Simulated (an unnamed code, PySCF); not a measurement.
# C2H10FNSi2 at 4 levels of theory: results, times and hardware

C2H10FNSi2 (SMILES CCN([SiH3])[SiH2]F) has 16 atoms, and is taken here as neutral and with spin multiplicity 1. A run at the CCSD(T)/def2-SVP level (142 basis functions) needed 17 s in the unnamed code, on 4 threads of an Arm Neoverse V2.

Neighbour distances include: Si–F 1.64 Å, Si–N 1.74 to 1.77 Å, C–N 1.48 Å, C–C 1.53 Å. Single points, computed with the unnamed code. Each one ran with 4 threads of an Arm Neoverse V2.

| Method | Basis | Energy (hartree) | Correlation energy (hartree) | Wall time | Notes |
| --- | --- | --- | --- | --- | --- |
| MP2 | def2-TZVPP (348 functions) | −814.60673 | −1.06548 | 6.3 s | 14 frozen orbitals |
| CCSD(T) | def2-SVP (142 functions) | −813.98961 | −0.93963 | 17 s | 14 frozen orbitals |

No ratio is drawn from the two times, since the runs differ in settings.

Another geometry was used too. Neighbour distances include: Si–F 1.61 Å, Si–N 1.72 to 1.75 Å, C–N 1.45 Å, C–C 1.52 Å. NMR calculation with field gradients, run with PySCF 2.14.0 (with in-house routines). Settings: pcSseg-1 (166 functions); density fitting; PBE0. Result: mean C shielding 153.8 ppm, mean H shielding 28.26 ppm, HOMO–LUMO gap 7.49 eV.

Neighbour distances include: Si–F 1.61 Å, Si–N 1.72 to 1.75 Å, C–N 1.45 Å, C–C 1.52 Å. Single point, computed with the unnamed code. Settings: def2-SVP (142 functions); no search from other starts. r²SCAN-D4 took 1.6 s on 4 threads of an Arm Neoverse V2. Result: energy −815.35488 hartree.

The CCSD(T)/def2-SVP run was launched with `dft run input.yaml --threads 4 --pin off --max-ram 7830MiB --events-out events.jsonl --progress --plain --runs-dir runs`.

Each time is the wall time of a single run on a host shared with other jobs, which makes it rough. The times of the unnamed code are those of a development build of December 2026. Unless noted, its times include a search for a lower state from other starts. The results hold for the settings shown, and need not be converged.
